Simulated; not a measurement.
# C2H3Cl3: results and run times by method

C2H3Cl3 has 8 atoms, and is taken here as neutral and with spin multiplicity 1. A run at the CCSD(T)/def2-TZVPP level (230 basis functions) needed 69 s, on 4 threads of a virtual AMD Turin.

Neighbour distances: C–Cl 1.66 to 1.74 Å, C–C 1.41 Å, C–H 1.08 to 1.24 Å. No bond of normal length joins Cl and C2H3Cl2, which come within 1.78 Å. The geometry comes from a search for a transition state. Single points, run with an electronic-structure code. Hardware for each run: 4 threads of a virtual AMD Turin.

| Method | Basis | Energy (hartree) | Correlation energy (hartree) | HOMO–LUMO gap (eV) | Wall time | Notes |
| --- | --- | --- | --- | --- | --- | --- |
| BLYP-D4 | def2-TZVPP (230 functions) | −1458.57547 | – | – | 1.6 s |  |
| PBE-D4 | def2-TZVPP (230 functions) | −1457.94830 | – | – | 1.9 s |  |
| B97M-V | def2-TZVPP (230 functions) | −1458.23963 | – | – | 4.4 s |  |
| r²SCAN-D4 | def2-TZVPP (230 functions) | −1458.46384 | – | – | 2.5 s |  |
| HF | STO-3G (40 functions) | −1440.09556 | – | – | 0.25 s |  |
| B3LYP-D4 | def2-TZVPP (230 functions) | −1458.65458 | – | – | 2.2 s |  |
| PBE0-D4 | def2-TZVPP (230 functions) | −1458.05361 | – | 3.39 | 2.4 s |  |
| ωB97M-V | def2-TZVPP (230 functions) | −1458.48406 | – | – | 6.0 s |  |
| B2PLYP | def2-TZVPP (230 functions) | −1458.12926 | – | – | 3.2 s | 17 frozen orbitals |
| MP2 | def2-QZVPP (414 functions) | −1456.96707 | −0.99850 | – | 17 s | 17 frozen orbitals |
| RPA@PBE | def2-TZVPP (230 functions) | −1457.37134 | −1.51721 | – | 3.2 s | 17 frozen orbitals |
| CCSD(T) | def2-TZVPP (230 functions) | −1456.94844 | −1.02218 | – | 69 s | 17 frozen orbitals |

On like hardware and at like settings, B2PLYP/def2-TZVPP took about 1.7 times as long as PBE-D4/def2-TZVPP, RPA@PBE/def2-TZVPP about 1.7 times and CCSD(T)/def2-TZVPP about 37 times. No ratio to PBE-D4/def2-TZVPP is drawn for MP2/def2-QZVPP, since the runs differ in settings.

The CCSD(T)/def2-TZVPP run was launched with `dft run in.yaml --threads 4 --pin off --events-out ev --progress --plain --max-ram 9574MiB`.

Times are wall-clock times, each measured once on a shared host, where other jobs can slow it. The times of the program are those of a development build of December 2026. Unless noted, its times include a search for a lower state from other starts. Results belong to these settings; their convergence is not shown here.
